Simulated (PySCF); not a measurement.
The cost of calculations on C3H5NS

C3H5NS (SMILES CCN=C=S) has 10 atoms, and is taken here as neutral and with spin multiplicity 1. An NMR calculation at the PBE0/pcSseg-2 level (257 basis functions) finished in 25 s in PySCF, on 1 thread of an Intel Xeon 6975P-C (Granite Rapids). Every run below took under a minute.

Neighbour distances: C–S 1.58 Å, C–N 1.18 to 1.42 Å, C–C 1.52 Å, C–H 1.09 Å. NMR calculations, computed with PySCF 2.14.0 (with in-house routines). Settings: pcSseg-2 (257 functions); density fitting. Hardware for each run: 1 thread of an Intel Xeon 6975P-C (Granite Rapids).

Method   Mean C shielding (ppm)  Mean H shielding (ppm)  HOMO–LUMO gap (eV)  Wall time  Notes
KT3      118.2                   29.41                   4.76                31 s
B97-2    116.9                   29.49                   6.42                18 s
PBE0     116.7                   29.39                   6.70                25 s       also field gradients
ωB97X-D  115.5                   29.54                   10.22               27 s

With matching settings and hardware, ωB97X-D took about 0.87 times as long as KT3. A ratio under one can come from fewer iterations or a quieter host. No ratio to KT3 is drawn for PBE0, since the runs differ in settings.

Times are wall-clock times, each measured once on a host shared with other jobs, which makes it rough. Results belong to these settings; their convergence is not shown here.
